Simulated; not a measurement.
Timings for Cd3S4: PBE and PBE0

Cd3S4 has 7 atoms, and is taken here with a charge of −1 and with spin multiplicity 2. A run at the PBE0-D4/def2-TZVPD level (304 basis functions) took 24 s, on 4 threads of an Arm Neoverse V2, building on an earlier run.

Neighbour distances: Cd–Cd 3.51 Å, Cd–S 2.34 to 2.57 Å, S–S 2.16 Å. Single points, run with an electronic-structure code. Settings: def2-TZVPD (304 functions); unrestricted; no search from other starts; core potential; started from an earlier run. Each one ran with 4 threads of an Arm Neoverse V2.

Method   Energy (hartree)  Wall time
PBE-D4   −2095.72650       12 s
PBE0-D4  −2095.80888       24 s

No ratio is drawn from the two times, because of a start from an earlier run.

The PBE0-D4 run was launched with:
    dft run in.yaml --threads 4 --pin off --events-out ev --progress --plain --max-ram 4787MiB

Each time is the wall time of a single run on a shared host, where other jobs can slow it. The program was a development build of December 2026, and later builds may differ in speed. Results belong to these settings; their convergence is not shown here.
